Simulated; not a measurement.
# Li5Br4 at 9 levels of theory: results, times and hardware

Li5Br4 has 9 atoms, and is taken here as neutral and with spin multiplicity 2. A run at the RPA@PBE/def2-TZVP level (262 basis functions) needed 33 s, on 4 threads of an Arm Neoverse N1, building on an earlier run.

Neighbour distances: Li–Br 2.31 to 2.57 Å, Li–Li 2.85 to 3.13 Å. Single points, computed with an electronic-structure code. Settings: unrestricted; no search from other starts. Hardware for each run: 4 threads of an Arm Neoverse N1.

| Method | Basis | Energy (hartree) | Correlation energy (hartree) | Dipole (D) | Wall time | Notes |
| --- | --- | --- | --- | --- | --- | --- |
| PBE-D4 | def2-TZVP (262 functions) | −10333.02786 | – | 2.37 | 15 s | started from an earlier run; also forces |
| revPBE-D4 | def2-TZVP (262 functions) | −10333.80414 | – | – | 13 s | started from an earlier run |
| B97M-V | def2-TZVP (262 functions) | −10332.95865 | – | – | 68 s | started from an earlier run |
| r²SCAN-D4 | def2-TZVP (262 functions) | −10334.61756 | – | – | 33 s | started from an earlier run |
| HF | STO-3G (97 functions) | −10216.04712 | – | – | 2.3 s |  |
| LC-ωPBE | def2-TZVP (262 functions) | −10333.21136 | – | – | 21 s | started from an earlier run |
| PBE0-D4 | def2-TZVP (262 functions) | −10333.41678 | – | – | 31 s | started from an earlier run |
| MP2 | def2-TZVP (262 functions) | −10328.72282 | −1.29954 | – | 32 s | 36 frozen orbitals; started from an earlier run |
| RPA@PBE | def2-TZVP (262 functions) | −10329.38715 | −2.03120 | – | 33 s | 36 frozen orbitals; started from an earlier run |

No ratio to PBE-D4/def2-TZVP is drawn for the higher levels, since the runs differ in settings.

The RPA@PBE/def2-TZVP run was launched with `dft run in.yaml --threads 4 --pin off --events-out ev --progress --plain --max-ram 4787MiB`.

Each time is the wall time of a single run on a shared host, where other jobs can slow it. The program was a development build of December 2026, and later builds may differ in speed. Results belong to these settings; their convergence is not shown here.
